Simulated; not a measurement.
# How long does MP2 take for Ge3S3?

Ge3S3 has 6 atoms, and is taken here as neutral and with spin multiplicity 5, which need not be its ground state. A run at the MP2/def2-TZVP level (255 basis functions) needed 19 s, on 4 threads of an Arm Neoverse V1, building on an earlier run. Every run below took under a minute.

Neighbour distances: Ge–Ge 2.90 Å, Ge–S 2.19 to 2.56 Å. Single points, computed with an electronic-structure code. Settings: unrestricted; no search from other starts. Each run used 4 threads of an Arm Neoverse V1.

| Method | Basis | Energy (hartree) | Correlation energy (hartree) | Wall time | Notes |
| --- | --- | --- | --- | --- | --- |
| PBE-D4 | def2-TZVP (255 functions) | −7424.24966 | – | 9.0 s | started from an earlier run |
| r²SCAN-D4 | def2-TZVP (255 functions) | −7425.56758 | – | 22 s | started from an earlier run |
| HF | STO-3G (81 functions) | −7334.78547 | – | 1.5 s |  |
| HSE06-D4 | def2-TZVP (255 functions) | −7424.46470 | – | 17 s | started from an earlier run |
| PBE0-D4 | def2-TZVP (255 functions) | −7424.48258 | – | 19 s | started from an earlier run |
| B2PLYP | def2-TZVP (255 functions) | −7424.17302 | – | 28 s | 42 frozen orbitals; started from an earlier run |
| MP2 | def2-TZVP (255 functions) | −7419.93007 | −1.15539 | 19 s | 42 frozen orbitals; started from an earlier run |

No ratio to PBE-D4/def2-TZVP is drawn for the higher levels, because of a start from an earlier run.

The MP2/def2-TZVP run was launched with `dft run in.yaml --threads 4 --pin off --events-out ev --progress --plain --max-ram 4787MiB`.

Times are wall-clock times, each measured once on a shared host, where other jobs can slow it. The program was a development build of December 2026, and later builds may differ in speed. The results hold for the settings shown, and need not be converged.
